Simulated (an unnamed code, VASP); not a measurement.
# How long does HSE06 take for KSrCl3?

The system is a crystal of composition KSrCl3. A run at the HSE06 level (5 atoms, 2×2×2 k mesh) needed 1.9 min in VASP, with 1 MPI rank on an Intel Xeon Platinum 8375C (Ice Lake).

Cell: 5 atoms, space group Pm-3m, edges of 5.636 Å, angles of 90°, 35.81 Å³ per atom. Single points, computed with VASP 6.6.1. Settings: plane waves to 520 eV with PAW (Cl, K_sv, Sr_sv); no spin polarisation. Each run used 1 MPI rank on an Intel Xeon Platinum 8375C (Ice Lake).
- LDA (4×4×4 mesh; also fields on a grid): 32 s; gap 4.12 eV, pressure −1.7 GPa
- PBE (4×4×4 mesh): 61 s; gap 4.48 eV, pressure 0.5 GPa
- r²SCAN (4×4×4 mesh; also fields on a grid): 3.2 min; gap 5.19 eV, pressure 0.0 GPa
- HSE06 (2×2×2 mesh; PRECFOCK = Fast): 1.9 min; gap 5.74 eV, pressure 0.5 GPa

No ratio to PBE is drawn for r²SCAN or HSE06, since the runs differ in settings. The gap is 0.71 eV wider with r²SCAN than with PBE. The times of r²SCAN and HSE06 include a first step with PBE, which took 49 s and 20 s.

Starting cell: 5 atoms, space group Pm-3m, edges of 5.586 Å, angles of 90°, 34.86 Å³ per atom. Relaxation of cell and atoms, run with the unnamed code. Settings: plane waves to 500 eV with PAW; a 4×4×4 k mesh; no spin polarisation; r²SCAN+rVV10. Result: relaxed volume 35.11 Å³/atom, gap 5.10 eV.

Each step of the HSE06 run was launched with `mpirun -np 1 vasp_std > vasp.out`.

Times are wall-clock times, each measured once on a shared host, where other jobs can slow it. Gaps are read on the k mesh, which can miss the band edges. Results belong to these settings; their convergence is not shown here.
